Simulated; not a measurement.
# Timings for C2H3GaZn: HF and r²SCAN

C2H3GaZn (SMILES [CH]1=[CH][Ga+][ZnH-]1) has 7 atoms, and is taken here as neutral and with spin multiplicity 1. A run at the r²SCAN-D4/def2-SVP level (106 basis functions) took 3.6 s, on 2 threads of an Intel Xeon at 2.5 GHz (Skylake/Cascade Lake). Every run below took under ten seconds.

Neighbour distances include: Zn–Ga 2.79 Å, Ga–C 2.07 Å, Zn–C 2.03 Å, C–C 1.34 Å. Single points, computed with an electronic-structure code. Hardware for each run: 2 threads of an Intel Xeon at 2.5 GHz (Skylake/Cascade Lake).

| Method | Basis | Energy (hartree) | Wall time | Notes |
| --- | --- | --- | --- | --- |
| r²SCAN-D4 | def2-SVP (106 functions) | −3781.56145 | 3.6 s | no search from other starts |
| HF | STO-3G (49 functions) | −3734.53375 | 9.6 s |  |

No ratio is drawn from the two times, since the runs differ in settings.

The r²SCAN-D4/def2-SVP run was launched with `dft run input.yaml --threads 2 --pin off --max-ram 4350MiB --events-out events.jsonl --progress --plain --runs-dir runs`.

Times are wall-clock times, each measured once on a host shared with other jobs, which makes it rough. The times of the program are those of a development build of December 2026. Unless noted, its times include a search for a lower state from other starts. The results hold for the settings shown, and need not be converged.
